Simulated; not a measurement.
CsCaBr3: results and run times by method

The system is a crystal of composition CsCaBr3. A relaxation of cell and atoms at the r²SCAN+rVV10 level (5 atoms, 6×6×6 k mesh) needed 2.1 min, on 2 threads of an Arm Neoverse V1. Every run below took under ten minutes.

Starting cell: 5 atoms, space group R3m, edges of 10.198 Å, angles of 26.3°, 36.64 Å³ per atom. Relaxation of cell and atoms, computed with an electronic-structure code. Further output: fields on a grid. Settings: plane waves to 500 eV with PAW; a 6×6×6 k mesh; no spin polarisation. r²SCAN+rVV10 took 2.1 min on 2 threads of an Arm Neoverse V1. Result: relaxed volume 36.98 Å³/atom, gap 3.41 eV.

Starting cell: 10 atoms, space group P1, edges of 10.319, 10.261 and 20.474 Å, angles of 26.3°, 26° and 26°, 36.94 Å³ per atom. Relaxation of cell and atoms, run with an electronic-structure code. Settings: plane waves to 420 eV with PAW; a 4×4×2 k mesh; no spin polarisation. PBEsol took 7.1 min on 2 threads of an Arm Neoverse V1. Result: relaxed volume 36.72 Å³/atom, gap 3.99 eV.

The r²SCAN+rVV10 run was launched with:
    dft run input.yaml --threads 2 --pin off --max-ram 2211MiB --backend cpu --events-out ev --progress --plain --runs-dir out

Each time is the wall time of a single run on a shared host, where other jobs can slow it. The times of the program are those of a development build of December 2026. Gaps are read on the k mesh, which can miss the band edges. Results belong to these settings; their convergence is not shown here.
